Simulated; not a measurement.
# CH5AlS2: results and run times by method

CH5AlS2 has 9 atoms, and is taken here as neutral and with spin multiplicity 1. A run at the r²SCAN-D4/def2-SVP level (93 basis functions) finished in 6.7 s, on 2 threads of an Intel Xeon at 2.5 GHz (Skylake/Cascade Lake).

Neighbour distances include: Al–S 2.06 to 2.60 Å, C–S 1.82 Å, S–H 1.34 Å, Al–H 1.55 Å. Single points, run with an electronic-structure code. Hardware for each run: 2 threads of an Intel Xeon at 2.5 GHz (Skylake/Cascade Lake).
- r²SCAN-D4 (def2-SVP, 93 functions; no search from other starts): 6.7 s; energy −1079.49416 hartree
- HF (STO-3G, 37 functions): 0.96 s; energy −1065.63258 hartree

No cost ratio is given, since the runs differ in settings.

The r²SCAN-D4/def2-SVP run was launched with `dft run input.yaml --threads 2 --pin off --max-ram 4350MiB --events-out events.jsonl --progress --plain --runs-dir runs`.

Times are wall-clock times, each measured once on a shared host, where other jobs can slow it. The times of the program are those of a development build of December 2026. Unless noted, its times include a search for a lower state from other starts. Results belong to these settings; their convergence is not shown here.
